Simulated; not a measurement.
# How long does PBE0 take for Li2Al5?

Li2Al5 has 7 atoms, and is taken here with a charge of +1 and with spin multiplicity 1. A run at the PBE0-D4/def2-TZVP level (213 basis functions) finished in 8.0 s, on 4 threads of an Arm Neoverse N1. Every run below took under a minute.

Neighbour distances: Al–Al 2.55 to 2.83 Å, Li–Al 2.70 to 2.87 Å. Single points, run with an electronic-structure code. Settings: def2-TZVP (213 functions); no search from other starts. Each one ran with 4 threads of an Arm Neoverse N1.
- PBE-D4 (started from an earlier run): 5.5 s; energy −1226.33503 hartree, HOMO–LUMO gap 0.43 eV
- PBE0-D4: 8.0 s; energy −1226.43138 hartree, HOMO–LUMO gap 1.64 eV
- r²SCAN0-D4 (started from an earlier run): 15 s; energy −1226.84465 hartree, HOMO–LUMO gap 1.66 eV

No ratio to PBE-D4 is drawn for PBE0-D4 or r²SCAN0-D4, because of different settings or a start from an earlier run.

The PBE0-D4 run was launched with `dft run in.yaml --threads 4 --pin off --events-out ev --progress --plain --max-ram 4787MiB`.

Times are wall-clock times, each measured once on a shared host, where other jobs can slow it. The program was a development build of December 2026, and later builds may differ in speed. Results belong to these settings; their convergence is not shown here.
